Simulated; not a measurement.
# How long does r²SCAN take for WS3?

The system is a crystal of composition WS3. A relaxation of cell and atoms at the r²SCAN level (8 atoms, 6×6×2 k mesh) finished in 4.9 min, on 1 thread of an Intel Xeon Platinum 8375C (Ice Lake). Every run below took under ten minutes.

Starting cell: 8 atoms, space group P6_3/mmc, edges of 4.947, 4.947 and 8.643 Å, angles of 90°, 90° and 120°, 22.90 Å³ per atom. Relaxations of cell and atoms, computed with an electronic-structure code. Settings: a 6×6×2 k mesh.
- PBE (plane waves to 420 eV with PAW; no spin polarisation): 42 s on 1 thread of an Arm Neoverse V2; relaxed volume 15.75 Å³/atom, no gap
- r²SCAN (plane waves to 500 eV with PAW; spin-polarised; also populations): 4.9 min on 1 thread of an Intel Xeon Platinum 8375C (Ice Lake); relaxed volume 15.66 Å³/atom, no gap

No ratio is drawn from the two times, since the runs differ in hardware and settings.

The r²SCAN run was launched with `dft run input.yaml --threads 1 --pin off --max-ram 2560MiB --backend cpu --events-out ev --progress --plain --runs-dir out`.

Each time is the wall time of a single run on a shared host, where other jobs can slow it. The program was a development build of December 2026, and later builds may differ in speed. Some runs may not have reached the lowest state. Results belong to these settings; their convergence is not shown here.
